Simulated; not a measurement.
# The cost of calculations on C5H5ClO

C5H5ClO (SMILES OC1=CCC(Cl)=C1) has 12 atoms, and is taken here as neutral and with spin multiplicity 1. A run at the CCSD(T)/def2-SVP level (127 basis functions) needed 44 s, on 2 threads of an Intel Xeon at 2.5 GHz (Skylake/Cascade Lake). Every run below took under a minute.

Neighbour distances include: C–Cl 1.72 Å, C–O 1.35 Å, C–C 1.35 to 1.50 Å, O–H 0.97 Å. Single points, computed with an electronic-structure code. Each one ran with 2 threads of an Intel Xeon at 2.5 GHz (Skylake/Cascade Lake).
- MP2 (def2-TZVPP, 298 functions; 11 frozen orbitals): 25 s; energy −727.90399 hartree, correlation energy −1.22169 hartree
- CCSD(T) (def2-SVP, 127 functions; 11 frozen orbitals): 44 s; energy −727.27911 hartree, correlation energy −1.06092 hartree

No cost ratio is given, since the runs differ in settings.

Another geometry was used too. Neighbour distances include: C–Cl 1.71 Å, C–O 1.35 Å, C–C 1.34 to 1.49 Å, O–H 0.96 Å. Single point, run with an electronic-structure code. Settings: def2-SVP (127 functions); no search from other starts. r²SCAN-D4 took 4.2 s on 2 threads of an Intel Xeon at 2.5 GHz (Skylake/Cascade Lake). Result: energy −728.40288 hartree, HOMO–LUMO gap 3.62 eV.

The CCSD(T)/def2-SVP run was launched with `dft run input.yaml --threads 2 --pin off --max-ram 5220MiB --events-out events.jsonl --progress --plain --runs-dir runs`.

Times are wall-clock times, each measured once on a shared host, where other jobs can slow it. The program was a development build of December 2026, and later builds may differ in speed. Unless noted, its times include a search for a lower state from other starts. The results hold for the settings shown, and need not be converged.
